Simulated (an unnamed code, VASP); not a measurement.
# RbBH4: results and run times by method

The system is a periodic cell of composition RbBH4. A relaxation of cell and atoms at the r²SCAN+rVV10 level (6 atoms, 6×6×6 k mesh) took 12 min in VASP, with 1 MPI rank on an Intel Xeon.

Starting cell: 6 atoms, edges of 5.105 Å, angles of 120.5°, 120.5° and 89.1°, 15.55 Å³ per atom. Relaxation of cell and atoms, run with VASP 6.6.1. Settings: plane waves to 550 eV with PAW (B, H, Rb_sv); a 6×6×6 k mesh; no spin polarisation. r²SCAN+rVV10 took 12 min with 1 MPI rank on an Intel Xeon. Result: relaxed volume 15.49 Å³/atom, gap 6.26 eV.

The time of r²SCAN+rVV10 includes a first relaxation with PBE, which took 2.4 min.

Starting cell: 6 atoms, edges of 5.188, 5.077 and 5.126 Å, angles of 121.2°, 121.5° and 89.3°, 15.36 Å³ per atom. Relaxation of cell and atoms, run with the unnamed code. Settings: plane waves to 420 eV with PAW; a 6×6×6 k mesh; no spin polarisation; PBEsol. Result: relaxed volume 15.55 Å³/atom, gap 5.81 eV.

Each step of the r²SCAN+rVV10 run was launched with `mpirun -np 1 vasp_std > vasp.out`.

Each time is the wall time of a single run on a host shared with other jobs, which makes it rough. The unnamed code was a development build of December 2026. Gaps are read on the k mesh, which can miss the band edges. Results belong to these settings; their convergence is not shown here.
